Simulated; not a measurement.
C7H8O: results and run times by method

C7H8O (SMILES CC#CC1=CCCO1) has 16 atoms, and is taken here as neutral and with spin multiplicity 1. A run at the r²SCAN-D4/def2-SVP level (152 basis functions) finished in 2.0 s, on 4 threads of an Arm Neoverse V1.

Neighbour distances: C–O 1.37 to 1.42 Å, C–C 1.20 to 1.54 Å, C–H 1.07 to 1.10 Å. Single points, run with an electronic-structure code. Each one ran with 4 threads of an Arm Neoverse V1.

Method     Basis                     Energy (hartree)  Wall time  Notes
r²SCAN-D4  def2-SVP (152 functions)  −346.23307        2.0 s      no search from other starts
HF         STO-3G (48 functions)     −340.25328        0.20 s

No cost ratio is given, since the runs differ in settings.

The r²SCAN-D4/def2-SVP run was launched with:
    dft run input.yaml --threads 4 --pin off --max-ram 8700MiB --events-out events.jsonl --progress --plain --runs-dir runs

Each time is the wall time of a single run on a shared host, where other jobs can slow it. The times of the program are those of a development build of December 2026. Unless noted, its times include a search for a lower state from other starts. Results belong to these settings; their convergence is not shown here.
